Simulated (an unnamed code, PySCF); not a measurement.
What PBE cost for C4H5B

C4H5B (SMILES B1C=CC=C1) has 10 atoms, and is taken here as neutral and with spin multiplicity 1.

Neighbour distances: C–C 1.35 to 1.51 Å, B–C 1.58 Å, C–H 1.09 to 1.10 Å, B–H 1.21 Å. Single points, run with PySCF 2.14.0 (with in-house routines). Settings: def2-TZVP (185 functions); density fitting. Hardware for each run: 1 thread of an Arm Neoverse N1.

Method        Energy (hartree)  HOMO–LUMO gap (eV)  Dipole (D)  Wall time
BP86-D3(BJ)   −180.27773        1.77                1.06        20 s
PBE-D3(BJ)    −180.02780        1.76                1.07        20 s
TPSS-D3(BJ)   −180.32397        1.89                1.04        34 s
HF            −179.06962        9.39                1.01        2.7 s
HSE06         −180.06151        2.93                1.03        22 s
PBE0-D3(BJ)   −180.05208        3.71                1.04        10 s
ωB97X-D3(BJ)  −180.37422        8.21                1.00        11 s

With matching settings and hardware, PBE0-D3(BJ) took about 0.51 times as long as PBE-D3(BJ). A ratio under one can come from fewer iterations or a quieter host. No ratio to PBE-D3(BJ) is drawn for TPSS-D3(BJ), since the runs differ in settings.

Another geometry was used too. Neighbour distances: C–C 1.36 to 1.53 Å, B–C 1.59 Å, C–H 1.10 Å, B–H 1.21 Å. Single points, run with the unnamed code. Each one ran with 2 threads of an Intel Xeon at 2.5 GHz (Skylake/Cascade Lake).

Method   Basis                       Energy (hartree)  Correlation energy (hartree)  HOMO–LUMO gap (eV)  Dipole (D)  Notes
PBE0     def2-TZVPD (230 functions)  −180.04412        –                             3.66                1.01        also forces
MP2      def2-TZVPP (225 functions)  −179.78713        −0.71888                      –                   –           5 frozen orbitals
CCSD(T)  def2-SVP (95 functions)     −179.54117        −0.66700                      –                   –           5 frozen orbitals

No ratio to PBE0/def2-TZVPD is drawn for MP2/def2-TZVPP or CCSD(T)/def2-SVP, since the runs differ in settings.

The CCSD(T)/def2-SVP run was launched with:
    dft run input.yaml --threads 2 --pin off --max-ram 4350MiB --events-out events.jsonl --progress --plain --runs-dir runs

Each time is the wall time of a single run on a shared host, where other jobs can slow it. Results belong to these settings; their convergence is not shown here.
